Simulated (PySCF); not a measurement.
What M06-2X and PBE0 cost for C5H7O

C5H7O has 13 atoms, and is taken here with a charge of +1 and with spin multiplicity 1. A TDDFT calculation at the PBE0/def2-SVPD level (179 basis functions) finished in 22 s in PySCF, on 1 thread of an AMD EPYC 7R43 (Zen 3). Every run below took under a minute.

Neighbour distances: C–O 1.35 Å, C–C 1.40 to 1.73 Å, O–H 0.97 Å, C–H 1.09 to 1.10 Å. TDDFT calculation with polarisability, run with PySCF 2.14.0 (with in-house routines). Settings: def2-SVPD (179 functions); density fitting. PBE0 (6 singlets) took 22 s on 1 thread of an AMD EPYC 7R43 (Zen 3). Result: lowest singlet excitation 5.67 eV, HOMO–LUMO gap 7.00 eV.

The geometry is the same as above. Single point, computed with PySCF 2.14.0 (with in-house routines). Settings: def2-TZVP (228 functions); density fitting. M06-2X took 27 s on 1 thread of an AMD EPYC 7R43 (Zen 3). Result: energy −269.59524 hartree, HOMO–LUMO gap 9.38 eV.

Times are wall-clock times, each measured once on a shared host, where other jobs can slow it. Results belong to these settings; their convergence is not shown here.
